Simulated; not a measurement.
Timings for CH6BPSi: LDA, CCSD(T) and more

CH6BPSi (SMILES PB1C[SiH2]1) has 10 atoms, and is taken here as neutral and with spin multiplicity 1. A run at the CCSD(T)/def2-TZVPP level (230 basis functions) finished in 2.8 min, on 2 threads of an Arm Neoverse N1. Every run below took under five minutes.

Neighbour distances include: B–P 1.85 Å, Si–C 1.93 Å, B–Si 1.93 Å, B–C 1.53 Å. Single points, run with an electronic-structure code. Each one ran with 2 threads of an Arm Neoverse N1.

Method     Basis                       Energy (hartree)  Correlation energy (hartree)  HOMO–LUMO gap (eV)  Dipole (D)  Wall time  Notes
LDA        def2-TZVPP (230 functions)  −694.28489        –                             2.91                –           2.9 s
BLYP-D4    def2-TZVPP (230 functions)  −697.35903        –                             3.01                –           4.7 s
B97M-V     def2-TZVPP (230 functions)  −697.24753        –                             3.43                –           25 s
r²SCAN-D4  def2-TZVPP (230 functions)  −697.29606        –                             3.36                0.83        12 s       also forces
HSE06-D4   def2-TZVPP (230 functions)  −697.03922        –                             4.10                –           7.5 s
LC-ωPBE    def2-TZVPP (230 functions)  −697.14065        –                             9.62                –           6.5 s
PBE0-D4    def2-TZVPP (230 functions)  −697.05789        –                             4.87                –           7.5 s
B2PLYP     def2-TZVPP (230 functions)  −697.07204        –                             –                   –           14 s       12 frozen orbitals
MP2        def2-QZVPP (434 functions)  −696.29321        −0.58380                      –                   –           47 s       12 frozen orbitals
RPA@PBE    def2-TZVPP (230 functions)  −696.62787        −0.99218                      –                   –           12 s       12 frozen orbitals
CCSD(T)    def2-TZVPP (230 functions)  −696.31702        −0.62901                      –                   –           2.8 min    12 frozen orbitals

With matching settings and hardware, B2PLYP/def2-TZVPP took about 4.9 times as long as LDA/def2-TZVPP, RPA@PBE/def2-TZVPP about 4.0 times and CCSD(T)/def2-TZVPP about 58 times. No ratio to LDA/def2-TZVPP is drawn for r²SCAN-D4/def2-TZVPP or MP2/def2-QZVPP, since the runs differ in settings.

The CCSD(T)/def2-TZVPP run was launched with:
    dft run in.yaml --threads 2 --pin off --events-out ev --progress --plain --max-ram 4352MiB

Times are wall-clock times, each measured once on a shared host, where other jobs can slow it. The times of the program are those of a development build of December 2026. Unless noted, its times include a search for a lower state from other starts. The results hold for the settings shown, and need not be converged.
